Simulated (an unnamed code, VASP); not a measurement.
# How long does r²SCAN take for Cs2TiSi6O15?

The system is a periodic cell of composition Cs2TiSi6O15. A run at the r²SCAN level (48 atoms, 3×3×2 k mesh) took 3.2 min in the unnamed code, on 1 thread of an Intel Xeon Platinum 8488C (Sapphire Rapids).

Cell: 48 atoms, space group C2/c, edges of 7.672, 7.672 and 15.232 Å, angles of 106.1°, 106.1° and 58°, 15.02 Å³ per atom. Single points with forces, stress, populations and field gradients, computed with the unnamed code. Settings: a 3×3×2 k mesh; no spin polarisation. Each one ran with 1 thread of an Intel Xeon Platinum 8488C (Sapphire Rapids).

| Method | Basis | Gap (eV) | Pressure (GPa) | Largest force (eV/Å) | Wall time | Notes |
| --- | --- | --- | --- | --- | --- | --- |
| PBE | PAW, 420 eV | 3.58 | 5.0 | 0.522 | 2.0 min | also fields on a grid |
| r²SCAN | PAW, 500 eV | 3.99 | 0.8 | 0.091 | 3.2 min |  |

No cost ratio is given, since the runs differ in settings.

The cell is the same as above. Single point with forces, stress and field gradients, run with VASP 6.6.1. Settings: plane waves to 580 eV with PAW (Cs_sv, O, Si, Ti_sv); a 3×3×2 k mesh; no spin polarisation. r²SCAN result: gap 4.02 eV, pressure 1.0 GPa, largest force 0.111 eV/Å.

The r²SCAN (unnamed code) run was launched with `dft run input.yaml --threads 1 --pin off --max-ram 3072MiB --backend cpu --events-out ev --progress --plain --runs-dir out`.

Each time is the wall time of a single run on a shared host, where other jobs can slow it. The times of the unnamed code are those of a development build of December 2026. Gaps are read on the k mesh, which can miss the band edges. Results belong to these settings; their convergence is not shown here.
